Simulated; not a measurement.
# C6H8NO: results and run times by method

C6H8NO (SMILES C=Cc1occ[n+]1C) has 16 atoms, and is taken here with a charge of +1 and with spin multiplicity 1. A run at the r²SCAN-D4/def2-SVP level (152 basis functions) took 2.6 s, on 2 threads of an Intel Xeon at 2.7 GHz. Every run below took under ten seconds.

Neighbour distances: C–O 1.32 to 1.34 Å, C–N 1.34 to 1.44 Å, C–C 1.33 to 1.44 Å, C–H 1.07 to 1.09 Å. Single points, computed with an electronic-structure code. Each run used 2 threads of an Intel Xeon at 2.7 GHz.

| Method | Basis | Energy (hartree) | Wall time | Notes |
| --- | --- | --- | --- | --- |
| r²SCAN-D4 | def2-SVP (152 functions) | −362.68230 | 2.6 s | no search from other starts |
| HF | STO-3G (48 functions) | −356.48084 | 0.42 s |  |

No cost ratio is given, since the runs differ in settings.

The r²SCAN-D4/def2-SVP run was launched with `dft run input.yaml --threads 2 --pin off --max-ram 5220MiB --events-out events.jsonl --progress --plain --runs-dir runs`.

Times are wall-clock times, each measured once on a host shared with other jobs, which makes it rough. The times of the program are those of a development build of December 2026. Unless noted, its times include a search for a lower state from other starts. The results hold for the settings shown, and need not be converged.
